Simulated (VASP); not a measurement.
How long does r²SCAN take for AlPO4?

The system is a periodic cell of composition AlPO4. A run at the r²SCAN level (30 atoms, 3×3×3 k mesh) needed 25 min in VASP, with 1 MPI rank on an Intel Xeon 6975P-C (Granite Rapids).

Cell: 30 atoms, space group F-43m, edges of 9.710 Å, angles of 60°, 21.58 Å³ per atom. Single points with forces, stress and field gradients, run with VASP 6.6.1. Settings: a 3×3×3 k mesh; no spin polarisation.

Method  Basis                   Gap (eV)  Pressure (GPa)  Largest force (eV/Å)  Wall time  Hardware
LDA     PAW (Al, O, P), 520 eV  5.52      −0.7            0.099                 98 s       1 × NVIDIA H100 + 1 MPI rank, AMD EPYC 7R13 (Zen 3)
PBE     PAW (Al, O, P), 520 eV  5.56      3.2             0.538                 1.9 min    1 × NVIDIA H100 + 1 MPI rank, AMD EPYC 7R13 (Zen 3)
r²SCAN  PAW (Al, O, P), 580 eV  6.30      0.1             0.031                 25 min     1 MPI rank, Intel Xeon 6975P-C (Granite Rapids)

No ratio to PBE is drawn for r²SCAN, since the runs differ in hardware and settings. The time of r²SCAN includes a first step with PBE, which took 6.6 min. A busy host probably lengthened the runs of LDA and PBE.

Each step of the r²SCAN run was launched with:
    mpirun -np 1 vasp_std > vasp.out

Times are wall-clock times, each measured once on a host shared with other jobs, which makes it rough. Other jobs may have used the GPU too. Gaps are read on the k mesh, which can miss the band edges. Results belong to these settings; their convergence is not shown here.
